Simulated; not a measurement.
What PBEsol and HSE06 cost for AlSi107C108

The system is a supercell of composition AlSi107C108 with a charge of +1 per cell. A run at the HSE06 level (216 atoms, 1×1×1 shifted k mesh) finished in 4.0 min, on one NVIDIA GB200 GPU and 8 threads of an Arm Neoverse V2. Every run below took under five minutes.

Cell: 216 atoms, edges of 13.071 Å, angles of 90°, 10.34 Å³ per atom. Single point with forces, populations and analysis of states, computed with an electronic-structure code. Settings: plane waves to 420 eV with PAW; a 1×1×1 shifted k mesh; spin-polarised; symmetry off. HSE06 took 4.0 min on one NVIDIA GB200 GPU and 8 threads of an Arm Neoverse V2. Result: largest force 0.289 eV/Å.

At one k point in this cell, the results of HSE06 may be off.

Starting cell: 216 atoms, edges of 13.071 Å, angles of 90°, 10.34 Å³ per atom. Its atoms' positions may differ from those above. Relaxation of the atoms, run with an electronic-structure code. Further output: populations. Settings: plane waves to 420 eV with PAW; a 1×1×1 shifted k mesh; spin-polarised; symmetry off. PBEsol took 13 s on one NVIDIA GB200 GPU and 8 threads of an Arm Neoverse V2. Result: gap 0.04 eV, net moment 1.56 μB.

The HSE06 run was launched with:
    dft run in.yaml --threads 8 --pin off --max-ram 118750MiB --runs-dir r --events-out ev --progress --plain --backend cuda --devices 0, --max-vram 170GiB

Each time is the wall time of a single run on a host shared with other jobs, which makes it rough. Other jobs may have used the GPU too. The times of the program are those of a development build of December 2026. With spin, its times can include a search for a lower state. Gaps lie between the cell's highest filled and lowest empty level on the k mesh. The results hold for the settings shown, and need not be converged.
